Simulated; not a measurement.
# SnGeH3F: results and run times by method

SnGeH3F has 6 atoms, and is taken here as neutral and with spin multiplicity 1. A run at the r²SCAN-D4/def2-SVP level (87 basis functions) took 1.4 s, on 1 thread of an Intel Xeon 6975P-C (Granite Rapids).

Neighbour distances: Ge–F 1.88 Å. No bond of normal length joins its 5 pieces, which come within 1.97 Å. Single points, run with an electronic-structure code. Each run used 1 thread of an Intel Xeon 6975P-C (Granite Rapids).

| Method | Basis | Energy (hartree) | HOMO–LUMO gap (eV) | Wall time | Notes |
| --- | --- | --- | --- | --- | --- |
| r²SCAN-D4 | def2-SVP (87 functions) | −2392.54046 | 1.32 | 1.4 s | no search from other starts; core potential |
| HF | STO-3G (53 functions) | −8114.48601 | – | 0.60 s |  |

No ratio is drawn from the two times, since the runs differ in settings.

The r²SCAN-D4/def2-SVP run was launched with `dft run input.yaml --threads 1 --pin off --max-ram 2610MiB --events-out events.jsonl --progress --plain --runs-dir runs`.

Each time is the wall time of a single run on a host shared with other jobs, which makes it rough. The times of the program are those of a development build of December 2026. Unless noted, its times include a search for a lower state from other starts. The results hold for the settings shown, and need not be converged.
